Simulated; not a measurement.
# C16H36Si16: results and run times by method

C16H36Si16 has 68 atoms, and is taken here as neutral and with spin multiplicity 3, which need not be its ground state. A run at the PBE0-D4/def2-SVP level (692 basis functions) finished in 43 s, on one NVIDIA H100 GPU and 4 threads of an AMD EPYC 7R13 (Zen 3). Every run below took under a minute.

Neighbour distances: Si–C 1.89 to 1.92 Å, Si–H 1.51 Å, C–H 1.11 Å. Single points, computed with an electronic-structure code. Settings: def2-SVP (692 functions); unrestricted; no search from other starts; density fitting. Each run used one NVIDIA H100 GPU and 4 threads of an AMD EPYC 7R13 (Zen 3).

| Method | Energy (hartree) | Wall time | Notes |
| --- | --- | --- | --- |
| PBE-D4 | −5258.63918 | 24 s | started from an earlier run |
| PBE0-D4 | −5259.21102 | 43 s |  |

No cost ratio is given, since the runs differ in settings.

The PBE0-D4 run was launched with `dft run in.yaml --threads 4 --pin off --events-out ev --progress --plain --max-ram 46080MiB --backend cuda --devices 0, --max-vram 37GiB`.

Each time is the wall time of a single run on a shared host, where other jobs can slow it. Other jobs may have used the GPU too. The program was a development build of December 2026, and later builds may differ in speed. Results belong to these settings; their convergence is not shown here.
